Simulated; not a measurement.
CdSi2H6O2 at 11 levels of theory: results, times and hardware

CdSi2H6O2 (SMILES [SiH3][O][Cd][O][SiH3]) has 11 atoms, and is taken here as neutral and with spin multiplicity 1. A run at the CCSD(T)/def2-TZVPP level (286 basis functions) finished in 8.0 s, on one NVIDIA H100 GPU and 2 threads of an AMD EPYC 7R13 (Zen 3). Every run below took under ten seconds.

Neighbour distances: Cd–O 1.95 Å, Si–O 1.63 Å, Si–H 1.49 Å. Single points, run with an electronic-structure code. Settings: core potential. Hardware for each run: one NVIDIA H100 GPU and 2 threads of an AMD EPYC 7R13 (Zen 3).

Method      Basis                       Energy (hartree)  Correlation energy (hartree)  HOMO–LUMO gap (eV)  Dipole (D)  Wall time  Notes
LDA         def2-TZVPP (286 functions)  −897.24088        –                             3.70                –           2.5 s
BLYP-D4     def2-TZVPP (286 functions)  −900.92033        –                             3.81                –           3.1 s
B97M-V      def2-TZVPP (286 functions)  −900.77931        –                             4.30                –           3.1 s
r²SCAN-D4   def2-TZVPP (286 functions)  −900.91012        –                             4.40                0.07        3.4 s      also forces
HSE06-D4    def2-TZVPP (286 functions)  −900.54044        –                             5.42                –           4.9 s
PBE0-D4     def2-TZVPP (286 functions)  −900.56229        –                             6.19                –           2.5 s
r²SCANh-D4  def2-TZVPP (286 functions)  −900.88158        –                             5.27                –           4.4 s
B2PLYP      def2-TZVPP (286 functions)  −900.56121        –                             –                   –           3.5 s      12 frozen orbitals
MP2         def2-QZVPP (522 functions)  −899.74984        −1.58167                      –                   –           5.0 s      12 frozen orbitals
RPA@PBE     def2-TZVPP (286 functions)  −900.21684        −2.16976                      –                   –           5.0 s      12 frozen orbitals
CCSD(T)     def2-TZVPP (286 functions)  −899.63015        −1.49306                      –                   –           8.0 s      12 frozen orbitals

No ratio to LDA/def2-TZVPP is drawn for the higher levels, because of different settings or a GPU on a shared host. A busy host probably lengthened the runs of BLYP-D4/def2-TZVPP, HSE06-D4/def2-TZVPP and r²SCANh-D4/def2-TZVPP.

The CCSD(T)/def2-TZVPP run was launched with:
    dft run in.yaml --threads 2 --pin off --events-out ev --progress --plain --max-ram 22528MiB --backend cuda --devices 0, --max-vram 18GiB

Each time is the wall time of a single run on a host shared with other jobs, which makes it rough. Other jobs may have used the GPU too. The times of the program are those of a development build of December 2026. Unless noted, its times include a search for a lower state from other starts. Results belong to these settings; their convergence is not shown here.
